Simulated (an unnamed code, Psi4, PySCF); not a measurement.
How long does CCSD(T) take for C3H6O2?

C3H6O2 (SMILES CCC(=O)O) has 11 atoms, and is taken here as neutral and with spin multiplicity 1. A run at the CCSD(T)/def2-TZVPP level (239 basis functions) needed 2.1 min in the unnamed code, on 4 threads of an Arm Neoverse V1.

Neighbour distances: C–O 1.20 to 1.35 Å, C–C 1.50 to 1.51 Å, O–H 0.97 Å, C–H 1.09 Å. Single points, run with the unnamed code. Each run used 4 threads of an Arm Neoverse V1.

Method     Basis                       Energy (hartree)  Correlation energy (hartree)  HOMO–LUMO gap (eV)  Dipole (D)  Wall time  Notes
LDA        def2-TZVPP (239 functions)  −266.34341        –                             5.50                –           1.1 s
revPBE-D4  def2-TZVPP (239 functions)  −268.45688        –                             5.57                –           1.6 s
B97M-V     def2-TZVPP (239 functions)  −268.47284        –                             6.42                –           7.5 s
r²SCAN-D4  def2-TZVPP (239 functions)  −268.37269        –                             6.17                1.63        3.7 s      also forces
HF         def2-mTZVP (123 functions)  −266.93502        –                             –                   1.82        0.85 s     also forces
HSE06-D4   def2-TZVPP (239 functions)  −268.20395        –                             7.59                –           2.2 s
PBE0-D4    def2-TZVPP (239 functions)  −268.21809        –                             8.39                –           2.0 s
ωB97X-V    def2-TZVPP (239 functions)  −268.43126        –                             13.29               –           6.0 s
PBE-QIDH   def2-TZVPP (239 functions)  −268.17392        –                             –                   –           4.5 s      5 frozen orbitals
MP2        def2-QZVPP (465 functions)  −268.01600        −1.04127                      –                   –           19 s       5 frozen orbitals
RPA@PBE    def2-TZVPP (239 functions)  −268.44464        −1.53871                      –                   –           4.1 s      5 frozen orbitals
CCSD(T)    def2-TZVPP (239 functions)  −268.00058        −1.03806                      –                   –           2.1 min    5 frozen orbitals

At the same numerical settings on the same kind of machine, PBE-QIDH/def2-TZVPP took about 4.2 times as long as LDA/def2-TZVPP, RPA@PBE/def2-TZVPP about 3.9 times and CCSD(T)/def2-TZVPP about 120 times. No ratio to LDA/def2-TZVPP is drawn for r²SCAN-D4/def2-TZVPP or MP2/def2-QZVPP, since the runs differ in settings.

Neighbour distances: C–O 1.20 to 1.35 Å, C–C 1.50 to 1.51 Å, O–H 0.97 Å, C–H 1.09 Å. Single points, computed with Psi4 1.11. Settings: 6-31G* (82 functions).

Method      Energy (hartree)  Correlation energy (hartree)  HOMO–LUMO gap (eV)  Dipole (D)  Notes
PBE         −268.07262        –                             5.58                1.40        also forces
r²SCAN      −268.24228        –                             6.20                1.47        also forces
HF          −266.84384        –                             17.28               1.68
PBE0        −268.09187        –                             8.47                1.47        also forces
DSD-PBEP86  −267.83382        –                             –                   –           5 frozen orbitals; density fitting for correlation
MP2         −267.57445        −0.73061                      –                   –           5 frozen orbitals
MP3         −267.59681        −0.75297                      –                   –           5 frozen orbitals
CCSD        −267.61003        −0.76619                      –                   –           5 frozen orbitals

MP2 gives 95 % of the correlation energy of CCSD.

Another geometry was used too. Neighbour distances: C–O 1.20 to 1.34 Å, C–C 1.50 to 1.51 Å, O–H 0.97 Å, C–H 1.10 Å. NMR calculations, run with PySCF 2.14.0 (with in-house routines). Settings: pcSseg-2 (264 functions); density fitting. Hardware for each run: 1 thread of an Arm Neoverse V1.

Method  Mean C shielding (ppm)  Mean H shielding (ppm)  HOMO–LUMO gap (eV)
PBE     106.7                   28.91                   5.52
PBE0    110.5                   28.98                   8.33

The CCSD(T)/def2-TZVPP run was launched with:
    dft run in.yaml --threads 4 --pin off --events-out ev --progress --plain --max-ram 10444MiB

Each time is the wall time of a single run on a host shared with other jobs, which makes it rough. The times of the unnamed code are those of a development build of December 2026. Unless noted, its times include a search for a lower state from other starts. The results hold for the settings shown, and need not be converged.
